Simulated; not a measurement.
# What HF and r²SCAN cost for CH3GeN

CH3GeN has 6 atoms, and is taken here with a charge of −1 and with spin multiplicity 2. A run at the r²SCAN-D4/def2-SVPD level (102 basis functions) took 4.2 s, on 2 threads of an Intel Xeon Platinum 8259CL (Cascade Lake).

Neighbour distances: Ge–N 1.80 Å, Ge–C 2.17 Å, C–N 1.35 Å, C–H 1.10 to 1.11 Å. No bond of normal length joins CH2GeN and H, which come within 2.11 Å. Single points, computed with an electronic-structure code. Settings: unrestricted. Hardware for each run: 2 threads of an Intel Xeon Platinum 8259CL (Cascade Lake).
- r²SCAN-D4 (def2-SVPD, 102 functions; no search from other starts): 4.2 s; energy −2171.18951 hartree
- HF (STO-3G, 31 functions): 1.6 s; energy −2144.30532 hartree

No cost ratio is given, since the runs differ in settings. The highest filled level lies above zero in at least one run, where the extra charge is then held only by the finite basis. ⟨S²⟩ of the unrestricted determinant reaches 1.31, against 0.75 for a pure spin state.

The r²SCAN-D4/def2-SVPD run was launched with `dft run input.yaml --threads 2 --pin off --max-ram 4350MiB --events-out events.jsonl --progress --plain --runs-dir runs`.

Each time is the wall time of a single run on a shared host, where other jobs can slow it. The program was a development build of December 2026, and later builds may differ in speed. Unless noted, its times include a search for a lower state from other starts. Results belong to these settings; their convergence is not shown here.
